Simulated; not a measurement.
# C2HLiP: results and run times by method

C2HLiP has 5 atoms, and is taken here with a charge of +1 and with spin multiplicity 1. A run at the r²SCAN-D4/def2-SVP level (60 basis functions) finished in 2.0 s, on 1 thread of an AMD EPYC 7R43 (Zen 3). Every run below took under ten seconds.

Neighbour distances: C–P 1.73 to 1.78 Å, Li–P 2.48 Å, C–C 1.36 Å, C–H 1.08 Å. Single points, run with an electronic-structure code. Hardware for each run: 1 thread of an AMD EPYC 7R43 (Zen 3).
- r²SCAN-D4 (def2-SVP, 60 functions; no search from other starts): 2.0 s; energy −425.06249 hartree, HOMO–LUMO gap 1.42 eV
- HF (STO-3G, 25 functions): 0.28 s; energy −419.32531 hartree

No cost ratio is given, since the runs differ in settings.

The r²SCAN-D4/def2-SVP run was launched with `dft run input.yaml --threads 1 --pin off --max-ram 2610MiB --events-out events.jsonl --progress --plain --runs-dir runs`.

Each time is the wall time of a single run on a shared host, where other jobs can slow it. The times of the program are those of a development build of December 2026. Unless noted, its times include a search for a lower state from other starts. The results hold for the settings shown, and need not be converged.
